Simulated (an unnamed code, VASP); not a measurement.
# What r²SCAN cost for Au2TlCl3

The system is a crystal of composition Au2TlCl3. A relaxation of cell and atoms at the r²SCAN+rVV10 level (6 atoms, 4×4×6 k mesh) took 89 s in the unnamed code, on 2 threads of an AMD EPYC 7R13 (Zen 3).

Starting cell: 6 atoms, space group Cmmm, edges of 7.708, 7.708 and 3.729 Å, angles of 90°, 90° and 132°, 27.45 Å³ per atom. Relaxation of cell and atoms, run with the unnamed code. Further output: fields on a grid. Settings: plane waves to 500 eV with PAW; a 4×4×6 k mesh; no spin polarisation. r²SCAN+rVV10 took 89 s on 2 threads of an AMD EPYC 7R13 (Zen 3). Result: relaxed volume 26.44 Å³/atom, gap 1.27 eV.

Starting cell: 6 atoms, space group Cmmm, edges of 6.211, 6.211 and 4.931 Å, angles of 90°, 90° and 118.5°, 27.88 Å³ per atom. Relaxation of cell and atoms, run with VASP 6.6.1. Settings: plane waves to 500 eV with PAW (Au, Cl, Tl_d); a 4×4×4 k mesh; no spin polarisation; PBEsol. Result: relaxed volume 24.27 Å³/atom, no gap.

The r²SCAN+rVV10 run was launched with `dft run input.yaml --threads 2 --pin off --max-ram 18432MiB --backend cpu --events-out ev --progress --plain --runs-dir out`.

Each time is the wall time of a single run on a shared host, where other jobs can slow it. The times of the unnamed code are those of a development build of December 2026. Gaps are read on the k mesh, which can miss the band edges. The results hold for the settings shown, and need not be converged.
